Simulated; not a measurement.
# Timings for BH3SF2: PBE, CCSD(T) and more

BH3SF2 has 7 atoms, and is taken here as neutral and with spin multiplicity 1. A run at the CCSD(T)/def2-TZVPP level (177 basis functions) finished in 48 s, on 2 threads of an AMD EPYC 7R43 (Zen 3). Every run below took under a minute.

Neighbour distances: B–F 1.32 Å, S–H 1.34 Å, B–H 1.19 Å. No bond of normal length joins BHF2 and H2S, which come within 2.97 Å. Single points, computed with an electronic-structure code. Each run used 2 threads of an AMD EPYC 7R43 (Zen 3).

| Method | Basis | Energy (hartree) | Correlation energy (hartree) | HOMO–LUMO gap (eV) | Wall time | Notes |
| --- | --- | --- | --- | --- | --- | --- |
| BLYP-D4 | def2-TZVPP (177 functions) | −624.73303 | – | – | 1.9 s |  |
| PBE-D4 | def2-TZVPP (177 functions) | −624.34995 | – | – | 2.0 s |  |
| B97M-V | def2-TZVPP (177 functions) | −624.59319 | – | – | 6.5 s |  |
| r²SCAN-D4 | def2-TZVPP (177 functions) | −624.62934 | – | – | 3.5 s |  |
| B3LYP-D4 | def2-TZVPP (177 functions) | −624.79131 | – | – | 2.7 s |  |
| PBE0-D4 | def2-TZVPP (177 functions) | −624.38997 | – | 8.20 | 2.6 s |  |
| ωB97M-V | def2-TZVPP (177 functions) | −624.66838 | – | – | 7.0 s |  |
| B2PLYP | def2-TZVPP (177 functions) | −624.50067 | – | – | 4.1 s | 8 frozen orbitals |
| MP2 | def2-QZVPP (331 functions) | −623.95762 | −0.86278 | – | 13 s | 8 frozen orbitals |
| RPA@PBE | def2-TZVPP (177 functions) | −624.28245 | −1.25939 | – | 3.7 s | 8 frozen orbitals |
| CCSD(T) | def2-TZVPP (177 functions) | −623.92138 | −0.84819 | – | 48 s | 8 frozen orbitals |

At the same numerical settings on the same kind of machine, B2PLYP/def2-TZVPP took about 2.0 times as long as PBE-D4/def2-TZVPP, RPA@PBE/def2-TZVPP about 1.8 times and CCSD(T)/def2-TZVPP about 24 times. No ratio to PBE-D4/def2-TZVPP is drawn for MP2/def2-QZVPP, since the runs differ in settings.

The CCSD(T)/def2-TZVPP run was launched with `dft run in.yaml --threads 2 --pin off --events-out ev --progress --plain --max-ram 4352MiB`.

Times are wall-clock times, each measured once on a host shared with other jobs, which makes it rough. The program was a development build of December 2026, and later builds may differ in speed. Unless noted, its times include a search for a lower state from other starts. Results belong to these settings; their convergence is not shown here.
